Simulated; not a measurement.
# What r²SCAN and HSE06 cost for ZnAl34N36

The system is a supercell of composition ZnAl34N36 with a charge of −4 per cell. A run at the HSE06 level (71 atoms, 1×1×1 shifted k mesh) needed 39 s, on 8 threads of an Intel Xeon 6975P-C (Granite Rapids).

Cell: 71 atoms, edges of 9.389, 9.389 and 10.035 Å, angles of 90°, 90° and 120°, 10.79 Å³ per atom. Single points with forces, computed with an electronic-structure code. Settings: a 1×1×1 shifted k mesh; no spin polarisation. Each run used 8 threads of an Intel Xeon 6975P-C (Granite Rapids).
- r²SCAN (plane waves to 500 eV with PAW (an earlier set)): 5.2 s; gap 4.45 eV, largest force 0.205 eV/Å
- HSE06 (plane waves to 420 eV with PAW (an earlier set)): 39 s; gap 5.18 eV, largest force 0.210 eV/Å

No ratio is drawn from the two times, since the runs differ in settings.

The HSE06 run was launched with `dft run input.yaml --threads 8 --pin off --max-ram 19783MiB --backend cpu --events-out ev --progress --plain --runs-dir out`.

Each time is the wall time of a single run on a shared host, where other jobs can slow it. The program was a development build of December 2026, and later builds may differ in speed. Gaps lie between the cell's highest filled and lowest empty level on the k mesh. The 1×1×1 mesh is coarse, and a denser one would cost more. The results hold for the settings shown, and need not be converged.
